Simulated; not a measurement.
# Timings for ScAlP2: r²SCAN and HSE06

The system is a crystal of composition ScAlP2. A run at the HSE06 level (4 atoms, 4×4×2 k mesh) took 44 s, on 4 threads of an Arm Neoverse N1. Every run below took under a minute.

Cell: 4 atoms, space group P4/mmm, edges of 3.663, 3.663 and 5.291 Å, angles of 90°, 17.74 Å³ per atom. Single points with forces and stress, computed with an electronic-structure code. Settings: no spin polarisation. Each run used 4 threads of an Arm Neoverse N1.
- r²SCAN (plane waves to 500 eV with PAW; 6×6×4 mesh): 3.7 s; no gap, pressure 0.0 GPa
- HSE06 (plane waves to 420 eV with PAW; 4×4×2 mesh): 44 s; no gap, pressure −0.7 GPa

No ratio is drawn from the two times, since the runs differ in settings.

The HSE06 run was launched with `dft run input.yaml --threads 4 --pin off --max-ram 3686MiB --backend cpu --events-out ev --progress --plain --runs-dir out`.

Each time is the wall time of a single run on a host shared with other jobs, which makes it rough. The times of the program are those of a development build of December 2026. The 4×4×2 mesh is coarse, and a denser one would cost more. Results belong to these settings; their convergence is not shown here.
